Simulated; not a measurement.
# The cost of calculations on ScZr7O15

The system is a supercell of composition ScZr7O15. A run at the HSE06 level (23 atoms, 1×1×1 shifted k mesh) took 29 s, on 8 threads of an Intel Xeon Platinum 8375C (Ice Lake), building on an earlier run.

Cell: 23 atoms, edges of 7.358 Å, angles of 121°, 121° and 88.2°, 12.05 Å³ per atom. Single points with forces, run with an electronic-structure code. Settings: a 1×1×1 shifted k mesh; spin-polarised; total moment held. Each one ran with 8 threads of an Intel Xeon Platinum 8375C (Ice Lake).
- PBE (plane waves to 550 eV with PAW (an earlier set)): 3.1 s; gap 1.03 eV, largest force 0.017 eV/Å, net moment 1.00 μB
- r²SCAN (plane waves to 500 eV with PAW (an earlier set)): 8.6 s; gap 1.37 eV, largest force 0.120 eV/Å, net moment 1.00 μB
- HSE06 (plane waves to 420 eV with PAW (an earlier set); started from an earlier run; also populations, field gradients and analysis of states): 29 s; gap 2.01 eV, largest force 0.208 eV/Å, net moment 1.00 μB

No ratio to PBE is drawn for r²SCAN or HSE06, since the runs differ in settings. At one k point in this cell, the results of HSE06 may be off.

The HSE06 run was launched with `dft run input.yaml --threads 8 --pin off --max-ram 18841MiB --backend cpu --events-out ev --progress --plain --runs-dir out`.

Each time is the wall time of a single run on a shared host, where other jobs can slow it. The times of the program are those of a development build of December 2026. With spin, its times can include a search for a lower state. Gaps lie between the cell's highest filled and lowest empty level on the k mesh. The 1×1×1 mesh is coarse, and a denser one would cost more. The results hold for the settings shown, and need not be converged.
